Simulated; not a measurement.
# The cost of calculations on CsMnI3

The system is a crystal of composition CsMnI3. A run at the r²SCAN level (10 atoms, 5×5×5 k mesh) finished in 26 s, on 4 threads of an Intel Xeon Platinum 8488C (Sapphire Rapids). Every run below took under five minutes.

Cell: 10 atoms, space group P6_3/mmc, edges of 8.190, 8.190 and 6.958 Å, angles of 90°, 90° and 120°, 40.42 Å³ per atom. Single points with forces and stress, computed with an electronic-structure code.

| Method | Basis | k mesh | Gap (eV) | Pressure (GPa) | Largest force (eV/Å) | Net moment (μB) | Wall time | Hardware | Notes |
| --- | --- | --- | --- | --- | --- | --- | --- | --- | --- |
| PBE | PAW, 420 eV | 3×3×4 | 0.85 | 0.4 | 0.157 | 10.00 | 83 s | 1 thread, Arm Neoverse V2 | spin-polarised; also populations |
| r²SCAN | PAW (an earlier set), 500 eV | 5×5×5 | 0.02 | −3.4 | 1.139 | – | 26 s | 4 threads, Intel Xeon Platinum 8488C (Sapphire Rapids) | no spin polarisation |

No cost ratio is given, since the runs differ in hardware and settings.

The r²SCAN run was launched with `dft run input.yaml --threads 4 --pin off --max-ram 10240MiB --backend cpu --events-out ev --progress --plain --runs-dir out`.

Times are wall-clock times, each measured once on a host shared with other jobs, which makes it rough. The program was a development build of December 2026, and later builds may differ in speed. Gaps are read on the k mesh, which can miss the band edges. The results hold for the settings shown, and need not be converged.
